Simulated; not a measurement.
The cost of calculations on C2H11NSi2

C2H11NSi2 has 16 atoms, and is taken here with a charge of −1 and with spin multiplicity 2. A run at the PBE0-DH/cc-pVTZ-DK level (312 basis functions) took 9.5 s, on one NVIDIA H100 GPU and 2 threads of an AMD EPYC 7R13 (Zen 3). Every run below took under five minutes.

Neighbour distances include: Si–Si 2.34 Å, Si–N 1.73 Å, Si–C 1.88 Å, C–C 1.53 Å. Single point, computed with an electronic-structure code. Settings: def2-mTZVP (134 functions); unrestricted. ωB97X-V took 2.9 min on 2 threads of an AMD EPYC 7R13 (Zen 3). Result: energy −716.42754 hartree.

Another geometry was used too. Neighbour distances include: Si–Si 2.00 Å, Si–N 1.87 Å, Si–C 2.09 Å, C–C 1.57 Å. No bond of normal length joins C2H10NSi2 and H, which come within 2.17 Å. The geometry need not be a minimum. Single point, computed with an electronic-structure code. Settings: cc-pVTZ-DK (312 functions); unrestricted. PBE0-DH (13 frozen orbitals) took 9.5 s on one NVIDIA H100 GPU and 2 threads of an AMD EPYC 7R13 (Zen 3). Result: energy −717.18662 hartree.

The PBE0-DH/cc-pVTZ-DK run was launched with:
    dft run in.yaml --threads 2 --pin off --events-out ev --progress --plain --max-ram 32768MiB --backend cuda --devices 0, --max-vram 18GiB

Each time is the wall time of a single run on a host shared with other jobs, which makes it rough. Other jobs may have used the GPU too. The times of the program are those of a development build of December 2026. Unless noted, its times include a search for a lower state from other starts. The results hold for the settings shown, and need not be converged.
